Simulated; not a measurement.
# The cost of calculations on CFGeO

CFGeO has 4 atoms, and is taken here as neutral and with spin multiplicity 2. A run at the r²SCAN-D4/def2-SVP level (74 basis functions) took 1.7 s, on 1 thread of an Intel Xeon 6975P-C (Granite Rapids). Every run below took under ten seconds.

Neighbour distances: Ge–F 1.81 Å, Ge–O 2.31 Å, Ge–C 2.18 Å, C–O 1.19 Å. Single points, computed with an electronic-structure code. Settings: unrestricted. Each one ran with 1 thread of an Intel Xeon 6975P-C (Granite Rapids).
- r²SCAN-D4 (def2-SVP, 74 functions; no search from other starts): 1.7 s; energy −2289.60443 hartree
- HF (STO-3G, 33 functions): 0.34 s; energy −2260.92891 hartree

No cost ratio is given, since the runs differ in settings.

The r²SCAN-D4/def2-SVP run was launched with `dft run input.yaml --threads 1 --pin off --max-ram 2610MiB --events-out events.jsonl --progress --plain --runs-dir runs`.

Times are wall-clock times, each measured once on a shared host, where other jobs can slow it. The times of the program are those of a development build of December 2026. Unless noted, its times include a search for a lower state from other starts. The results hold for the settings shown, and need not be converged.
